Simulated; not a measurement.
# The cost of calculations on CH7B2In

CH7B2In has 11 atoms, and is taken here as neutral and with spin multiplicity 1. A run at the CCSD(T)/def2-TZVPP level (241 basis functions) needed 1.7 min, on 4 threads of an Arm Neoverse V2. Every run below took under five minutes.

Neighbour distances include: In–C 2.30 Å, In–B 2.50 Å, B–C 1.49 Å, B–B 1.66 Å. Single points, computed with an electronic-structure code. Settings: core potential. Hardware for each run: 4 threads of an Arm Neoverse V2.

| Method | Basis | Energy (hartree) | Correlation energy (hartree) | HOMO–LUMO gap (eV) | Dipole (D) | Wall time | Notes |
| --- | --- | --- | --- | --- | --- | --- | --- |
| LDA | def2-TZVPP (241 functions) | −280.79300 | – | 3.39 | – | 1.1 s |  |
| BLYP-D4 | def2-TZVPP (241 functions) | −282.01528 | – | 3.52 | – | 1.9 s |  |
| B97M-V | def2-TZVPP (241 functions) | −282.14097 | – | 3.94 | – | 7.5 s |  |
| r²SCAN-D4 | def2-TZVPP (241 functions) | −282.11585 | – | 4.03 | 0.95 | 3.5 s | also forces |
| HSE06-D4 | def2-TZVPP (241 functions) | −281.97474 | – | 4.73 | – | 2.4 s |  |
| PBE0-D4 | def2-TZVPP (241 functions) | −281.98369 | – | 5.51 | – | 2.1 s |  |
| ωB97X-V | def2-TZVPP (241 functions) | −282.06443 | – | 9.83 | – | 6.5 s |  |
| B2PLYP | def2-TZVPP (241 functions) | −281.79070 | – | – | – | 4.4 s | 7 frozen orbitals |
| MP2 | def2-QZVPP (463 functions) | −281.37569 | −0.89474 | – | – | 16 s | 7 frozen orbitals |
| RPA@PBE | def2-TZVPP (241 functions) | −281.56701 | −1.14557 | – | – | 4.4 s | 7 frozen orbitals |
| CCSD(T) | def2-TZVPP (241 functions) | −281.22501 | −0.74997 | – | – | 1.7 min | 7 frozen orbitals |

With matching settings and hardware, B2PLYP/def2-TZVPP took about 4.2 times as long as LDA/def2-TZVPP, RPA@PBE/def2-TZVPP about 4.2 times and CCSD(T)/def2-TZVPP about 99 times. No ratio to LDA/def2-TZVPP is drawn for r²SCAN-D4/def2-TZVPP or MP2/def2-QZVPP, since the runs differ in settings.

The CCSD(T)/def2-TZVPP run was launched with `dft run in.yaml --threads 4 --pin off --events-out ev --progress --plain --max-ram 10444MiB`.

Each time is the wall time of a single run on a shared host, where other jobs can slow it. The program was a development build of December 2026, and later builds may differ in speed. Unless noted, its times include a search for a lower state from other starts. The results hold for the settings shown, and need not be converged.
